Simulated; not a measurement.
Timings for HfTe2: PBE, PBE0 and more

HfTe2 has 3 atoms, and is taken here as neutral and with spin multiplicity 3, which need not be its ground state. A run at the PBE0-D4/def2-TZVP level (140 basis functions) needed 3.9 s, on 4 threads of an Arm Neoverse V2. Every run below took under ten seconds.

Neighbour distances: Hf–Te 2.57 Å. Single points, computed with an electronic-structure code. Settings: def2-TZVP (140 functions); unrestricted; no search from other starts; core potential. Each one ran with 4 threads of an Arm Neoverse V2.

Method     Energy (hartree)  Wall time  Notes
PBE-D4     −584.11191        2.2 s      started from an earlier run
r²SCAN-D4  −584.32623        6.5 s      started from an earlier run
PBE0-D4    −584.10423        3.9 s

No ratio to PBE-D4 is drawn for r²SCAN-D4 or PBE0-D4, because of different settings or a start from an earlier run.

The PBE0-D4 run was launched with:
    dft run in.yaml --threads 4 --pin off --events-out ev --progress --plain --max-ram 3916MiB

Times are wall-clock times, each measured once on a shared host, where other jobs can slow it. The program was a development build of December 2026, and later builds may differ in speed. Results belong to these settings; their convergence is not shown here.
